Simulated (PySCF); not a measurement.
# Timings for C3H2FO3: B97-2 and PBE0

C3H2FO3 (SMILES O=C1O[CH-]C(F)O1) has 9 atoms, and is taken here with a charge of −1 and with spin multiplicity 1. A run at the PBE0-D3(BJ)/ma-def2-TZVP level (257 basis functions) needed 20 s in PySCF, on 1 thread of an Arm Neoverse N1. Every run below took under a minute.

Neighbour distances: C–F 1.44 Å, C–O 1.21 to 1.47 Å, C–C 1.46 Å, C–H 1.10 Å. Single points, run with PySCF 2.14.0 (with in-house routines). Settings: ma-def2-TZVP (257 functions); density fitting. Hardware for each run: 1 thread of an Arm Neoverse N1.
- B97-2: 20 s; energy −441.07533 hartree, HOMO–LUMO gap 3.57 eV
- PBE0-D3(BJ): 20 s; energy −440.77246 hartree, HOMO–LUMO gap 3.79 eV

Each time is the wall time of a single run on a shared host, where other jobs can slow it. The results hold for the settings shown, and need not be converged.
